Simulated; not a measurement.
# The cost of calculations on C6H5ClFN

C6H5ClFN (SMILES C=c1cc(F)c(=CCl)[nH]1) has 14 atoms, and is taken here as neutral and with spin multiplicity 1. A run at the r²SCAN-D4/def2-SVP level (155 basis functions) needed 2.4 s, on 4 threads of an Arm Neoverse V1. Every run below took under ten seconds.

Neighbour distances include: C–Cl 1.72 Å, C–F 1.33 Å, C–N 1.37 to 1.39 Å, C–C 1.34 to 1.45 Å. Single points, run with an electronic-structure code. Each run used 4 threads of an Arm Neoverse V1.

| Method | Basis | Energy (hartree) | Wall time | Notes |
| --- | --- | --- | --- | --- |
| r²SCAN-D4 | def2-SVP (155 functions) | −845.73269 | 2.4 s | no search from other starts |
| HF | STO-3G (54 functions) | −833.60583 | 0.26 s |  |

No ratio is drawn from the two times, since the runs differ in settings.

The r²SCAN-D4/def2-SVP run was launched with `dft run input.yaml --threads 4 --pin off --max-ram 7830MiB --events-out events.jsonl --progress --plain --runs-dir runs`.

Each time is the wall time of a single run on a shared host, where other jobs can slow it. The program was a development build of December 2026, and later builds may differ in speed. Unless noted, its times include a search for a lower state from other starts. The results hold for the settings shown, and need not be converged.
